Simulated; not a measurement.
# How long does r²SCAN take for C2H2FGaS?

C2H2FGaS (SMILES [F][GaH][CH]=C=S) has 7 atoms, and is taken here as neutral and with spin multiplicity 1. A run at the r²SCAN-D4/def2-SVP level (102 basis functions) finished in 3.9 s, on 1 thread of an Intel Xeon Platinum 8259CL (Cascade Lake). Every run below took under ten seconds.

Neighbour distances include: Ga–F 1.74 Å, Ga–C 2.01 Å, C–S 1.56 Å, C–C 1.29 Å. Single points, run with an electronic-structure code. Each run used 1 thread of an Intel Xeon Platinum 8259CL (Cascade Lake).
- r²SCAN-D4 (def2-SVP, 102 functions; no search from other starts): 3.9 s; energy −2499.68185 hartree, HOMO–LUMO gap 3.19 eV
- HF (STO-3G, 44 functions): 0.66 s; energy −2467.99077 hartree

No ratio is drawn from the two times, since the runs differ in settings.

The r²SCAN-D4/def2-SVP run was launched with `dft run input.yaml --threads 1 --pin off --max-ram 2610MiB --events-out events.jsonl --progress --plain --runs-dir runs`.

Times are wall-clock times, each measured once on a shared host, where other jobs can slow it. The program was a development build of December 2026, and later builds may differ in speed. Unless noted, its times include a search for a lower state from other starts. The results hold for the settings shown, and need not be converged.
